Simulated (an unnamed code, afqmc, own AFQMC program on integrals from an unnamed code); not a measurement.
CuB at 13 levels of theory: results, times and hardware

CuB has 2 atoms, and is taken here as neutral and with spin multiplicity 1. A run at the CCSDT(Q)/def2-TZVPP level (95 basis functions) needed 6.0 s in the unnamed code, on one NVIDIA H100 GPU and 2 threads of an AMD EPYC 7R13 (Zen 3).

Neighbour distances: Cu–B 1.96 Å. Single points, run with the unnamed code.

Method    Basis                       Energy (hartree)  Correlation energy (hartree)  Wall time  Hardware                                            Notes
BLYP      def2-QZVPP (157 functions)  −1665.38447       –                             5.5 s      1 × NVIDIA H100 + 2 threads, AMD EPYC 7R13 (Zen 3)  unrestricted
PBE       def2-QZVPP (157 functions)  −1665.00120       –                             5.5 s      1 × NVIDIA H100 + 2 threads, AMD EPYC 7R13 (Zen 3)  unrestricted
B97M-V    def2-QZVPP (157 functions)  −1664.94823       –                             4.8 s      1 × NVIDIA H100 + 2 threads, AMD EPYC 7R13 (Zen 3)  unrestricted
r²SCAN    def2-QZVPP (157 functions)  −1665.24203       –                             5.5 s      1 × NVIDIA H100 + 2 threads, AMD EPYC 7R13 (Zen 3)  unrestricted
HF        def2-QZVPP (157 functions)  −1663.51290       –                             44 s       1 thread, AMD EPYC 7R13 (Zen 3)                     unrestricted
B3LYP     def2-QZVPP (157 functions)  −1665.32908       –                             3.9 s      1 × NVIDIA H100 + 2 threads, AMD EPYC 7R13 (Zen 3)  unrestricted
PBE0      def2-QZVPP (157 functions)  −1664.98387       –                             4.1 s      1 × NVIDIA H100 + 2 threads, AMD EPYC 7R13 (Zen 3)  unrestricted
ωB97M-V   def2-QZVPP (157 functions)  −1665.16466       –                             5.0 s      1 × NVIDIA H100 + 2 threads, AMD EPYC 7R13 (Zen 3)  unrestricted
B2PLYP    def2-QZVPP (157 functions)  −1664.97481       –                             8.5 s      1 × NVIDIA H100 + 2 threads, AMD EPYC 7R13 (Zen 3)  10 frozen orbitals; unrestricted
CCSD(T)   def2-QZVPP (157 functions)  −1664.10875       −0.61384                      9.5 s      1 × NVIDIA H100 + 2 threads, AMD EPYC 7R13 (Zen 3)  10 frozen orbitals
CCSDT(Q)  def2-SVP (45 functions)     −1663.58340       −0.39229                      9.5 s      1 thread, Arm Neoverse V2                           10 frozen orbitals

No ratio to PBE/def2-QZVPP is drawn for the higher levels, because of different hardware or settings or searches for a lower state. ⟨S²⟩ of the unrestricted determinant reaches 0.88, against 0.00 for a pure spin state. The T1 diagnostic reaches 0.063, so coupled cluster is less dependable here than usual.

Another geometry was used too. Neighbour distances: Cu–B 1.89 Å. Single points, computed with the unnamed code. Settings: def2-TZVPP (95 functions).

Method    Energy (hartree)  Correlation energy (hartree)  Wall time  Hardware                                            Notes
PBE       −1664.95577       –                             12 s       1 thread, AMD EPYC 7R13 (Zen 3)                     unrestricted
RPA@PBE   −1664.20868       −0.82637                      19 s       1 thread, AMD EPYC 7R13 (Zen 3)                     10 frozen orbitals; unrestricted
CCSDT(Q)  −1664.03476       −0.58580                      6.0 s      1 × NVIDIA H100 + 2 threads, AMD EPYC 7R13 (Zen 3)  10 frozen orbitals

No ratio to PBE is drawn for RPA@PBE or CCSDT(Q), because of different hardware or settings or searches for a lower state. The T1 diagnostic reaches 0.061, so coupled cluster is less dependable here than usual.

Another geometry was used too. No bond of normal length joins Cu and B, which come within 2.70 Å. The geometry need not be a minimum. Single point, run with afqmc (an in-house AFQMC program). Settings: def2-SVP (45 functions); unrestricted; 14 correlated electrons; integrals made beforehand. AFQMC/HF (phaseless, with the HF trial state; statistical error 3.89 millihartree) result: energy −1663.55150 hartree.

The CCSDT(Q)/def2-TZVPP run was launched with:
    dft run in.yaml --threads 2 --pin off --events-out ev --progress --plain --max-ram 15360MiB --backend cuda --devices 0, --max-vram 18GiB

Each time is the wall time of a single run on a host shared with other jobs, which makes it rough. Other jobs may have used the GPU too. The times of the unnamed code are those of a development build of December 2026. Unless noted, its times include a search for a lower state from other starts. Results belong to these settings; their convergence is not shown here.
